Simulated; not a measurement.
# What PBE and PBE0 cost for BSi8NH16

BSi8NH16 has 26 atoms, and is taken here as neutral and with spin multiplicity 3, which need not be its ground state. A run at the PBE0-D4/def2-SVP level (252 basis functions) finished in 66 s, on 4 threads of an Arm Neoverse V1. Every run below took under five minutes.

Neighbour distances include: Si–Si 2.34 to 2.35 Å, Si–N 1.87 Å, B–Si 2.03 Å, B–N 1.62 Å. Single points, run with an electronic-structure code. Settings: def2-SVP (252 functions); unrestricted; no search from other starts. Each run used 4 threads of an Arm Neoverse V1.
- PBE-D4 (started from an earlier run): 59 s; energy −2403.03154 hartree
- PBE0-D4: 66 s; energy −2403.27052 hartree

No cost ratio is given, since the runs differ in settings.

The PBE0-D4 run was launched with `dft run in.yaml --threads 4 --pin off --events-out ev --progress --plain --max-ram 6963MiB`.

Times are wall-clock times, each measured once on a host shared with other jobs, which makes it rough. The program was a development build of December 2026, and later builds may differ in speed. The results hold for the settings shown, and need not be converged.
